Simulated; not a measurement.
# How long does CCSD(T) take for C2H6BBrSi?

C2H6BBrSi (SMILES BC1[SiH2]C1Br) has 11 atoms, and is taken here as neutral and with spin multiplicity 1. A run at the CCSD(T)/def2-TZVPP level (267 basis functions) took 4.7 min, on 4 threads of an Arm Neoverse V2.

Neighbour distances include: C–Br 1.92 Å, Si–C 1.85 to 1.93 Å, C–C 1.51 Å, B–C 1.50 Å. Single points, run with an electronic-structure code. Each run used 4 threads of an Arm Neoverse V2.

| Method | Basis | Energy (hartree) | Correlation energy (hartree) | HOMO–LUMO gap (eV) | Dipole (D) | Wall time | Notes |
| --- | --- | --- | --- | --- | --- | --- | --- |
| PBE-D4 | def2-TZVPP (267 functions) | −2967.63370 | – | 4.49 | 1.47 | 3.6 s | also forces |
| r²SCAN-D4 | def2-TZVPP (267 functions) | −2968.20880 | – | 4.94 | 1.50 | 7.0 s | also forces |
| PBE0-D4 | def2-TZVPP (267 functions) | −2967.76942 | – | 6.45 | – | 4.3 s |  |
| ωB97M-V | def2-TZVPP (267 functions) | −2968.09224 | – | 10.30 | 1.64 | 16 s | also forces |
| ωB97X-V | def2-TZVPP (267 functions) | −2968.00581 | – | 10.67 | – | 11 s |  |
| B2PLYP | def2-TZVPP (267 functions) | −2967.70546 | – | – | – | 8.5 s | 17 frozen orbitals |
| MP2 | def2-QZVPP (510 functions) | −2966.50632 | −1.19608 | – | – | 32 s | 17 frozen orbitals |
| CCSD(T) | def2-TZVPP (267 functions) | −2966.16989 | −0.92274 | – | – | 4.7 min | 17 frozen orbitals |

On like hardware and at like settings, r²SCAN-D4/def2-TZVPP took about 1.9 times as long as PBE-D4/def2-TZVPP, and ωB97M-V/def2-TZVPP about 4.4 times. No ratio to PBE-D4/def2-TZVPP is drawn for the other higher levels, since the runs differ in settings.

The CCSD(T)/def2-TZVPP run was launched with `dft run in.yaml --threads 4 --pin off --events-out ev --progress --plain --max-ram 10444MiB`.

Each time is the wall time of a single run on a host shared with other jobs, which makes it rough. The program was a development build of December 2026, and later builds may differ in speed. Unless noted, its times include a search for a lower state from other starts. The results hold for the settings shown, and need not be converged.
